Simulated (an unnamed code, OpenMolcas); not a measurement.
# C2H4Cl2 at 2 levels of theory: results, times and hardware

C2H4Cl2 has 8 atoms, and is taken here with a charge of −1 and with spin multiplicity 2. A run at the PBE0/def2-TZVPD level (202 basis functions) finished in 15 s in the unnamed code, on 2 threads of an AMD EPYC 7R43 (Zen 3).

Neighbour distances: C–Cl 1.78 Å, C–C 1.51 Å, C–H 1.10 Å. Single point, computed with the unnamed code. Settings: def2-TZVPD (202 functions); unrestricted; no search from other starts. PBE0 took 15 s on 2 threads of an AMD EPYC 7R43 (Zen 3). Result: energy −998.64479 hartree.

Another geometry was used too. Neighbour distances: C–Cl 1.78 Å, C–C 1.51 Å, C–H 1.09 Å. Single point, run with OpenMolcas 26.06. Settings: ANO-R2 (200 functions); unrestricted; sfX2C; RICD fitting. S12g result: energy −1001.91066 hartree.

The highest filled level lies above zero in at least one run, where the extra charge is then held only by the finite basis.

The PBE0/def2-TZVPD run was launched with `dft run input.yaml --threads 2 --pin off --max-ram 5220MiB --events-out events.jsonl --progress --plain --runs-dir runs`.

Each time is the wall time of a single run on a host shared with other jobs, which makes it rough. The unnamed code was a development build of December 2026, and later builds may differ in speed. Results belong to these settings; their convergence is not shown here.
